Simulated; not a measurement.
# The cost of calculations on Si2NH5F

Si2NH5F has 9 atoms, and is taken here as neutral and with spin multiplicity 2. A run at the CCSD(T)/def2-TZVPP level (216 basis functions) needed 9.0 s, on one NVIDIA H100 GPU and 4 threads of an AMD EPYC 7R13 (Zen 3). Every run below took under a minute.

Neighbour distances: Si–F 1.61 Å, Si–N 1.71 to 1.74 Å, Si–H 1.48 to 1.49 Å, N–H 1.01 Å. The geometry need not be a minimum. Single points, run with an electronic-structure code. Settings: unrestricted.

| Method | Basis | Energy (hartree) | Correlation energy (hartree) | Wall time | Hardware | Notes |
| --- | --- | --- | --- | --- | --- | --- |
| BLYP-D4 | def2-TZVPP (216 functions) | −736.71512 | – | 2.5 s | 4 threads, AMD EPYC 7R13 (Zen 3) |  |
| PBE-D4 | def2-TZVPP (216 functions) | −736.27059 | – | 2.3 s | 4 threads, AMD EPYC 7R13 (Zen 3) |  |
| B97M-V | def2-TZVPP (216 functions) | −736.53834 | – | 8.5 s | 4 threads, AMD EPYC 7R13 (Zen 3) |  |
| r²SCAN-D4 | def2-TZVPP (216 functions) | −736.61386 | – | 4.8 s | 4 threads, AMD EPYC 7R13 (Zen 3) |  |
| B3LYP-D4 | def2-TZVPP (216 functions) | −736.79446 | – | 3.7 s | 4 threads, AMD EPYC 7R13 (Zen 3) |  |
| PBE0-D4 | def2-TZVPP (216 functions) | −736.33345 | – | 3.9 s | 4 threads, AMD EPYC 7R13 (Zen 3) |  |
| ωB97M-V | def2-TZVPP (216 functions) | −736.63836 | – | 8.5 s | 4 threads, AMD EPYC 7R13 (Zen 3) |  |
| B2PLYP | def2-TZVPP (216 functions) | −736.39879 | – | 5.5 s | 4 threads, AMD EPYC 7R13 (Zen 3) | 12 frozen orbitals |
| MP2 | def2-QZVPP (404 functions) | −735.60773 | −0.74288 | 6.5 s | 1 × NVIDIA H100 + 4 threads, AMD EPYC 7R13 (Zen 3) | 12 frozen orbitals |
| RPA@PBE | def2-TZVPP (216 functions) | −735.93443 | −1.15688 | 5.0 s | 4 threads, AMD EPYC 7R13 (Zen 3) | 12 frozen orbitals |
| CCSD(T) | def2-TZVPP (216 functions) | −735.58516 | −0.74706 | 9.0 s | 1 × NVIDIA H100 + 4 threads, AMD EPYC 7R13 (Zen 3) | 12 frozen orbitals |

No ratio to PBE-D4/def2-TZVPP is drawn for the higher levels, because of different hardware or settings or searches for a lower state.

Neighbour distances at the start: Si–F 1.75 Å, Si–N 1.73 Å, Si–H 1.49 to 1.55 Å, N–H 1.01 Å. Geometry optimisation, computed with an electronic-structure code. Settings: def2-TZVP (166 functions); unrestricted. PBE0-D4 took 50 s on one NVIDIA H100 GPU and 4 threads of an AMD EPYC 7R13 (Zen 3). Result: energy −736.33161 hartree, dipole 1.63 D.

The CCSD(T)/def2-TZVPP run was launched with `dft run in.yaml --threads 4 --pin off --events-out ev --progress --plain --max-ram 66560MiB --backend cuda --devices 0, --max-vram 37GiB`.

Each time is the wall time of a single run on a shared host, where other jobs can slow it. Other jobs may have used the GPU too. The program was a development build of December 2026, and later builds may differ in speed. Unless noted, its times include a search for a lower state from other starts. Results belong to these settings; their convergence is not shown here.
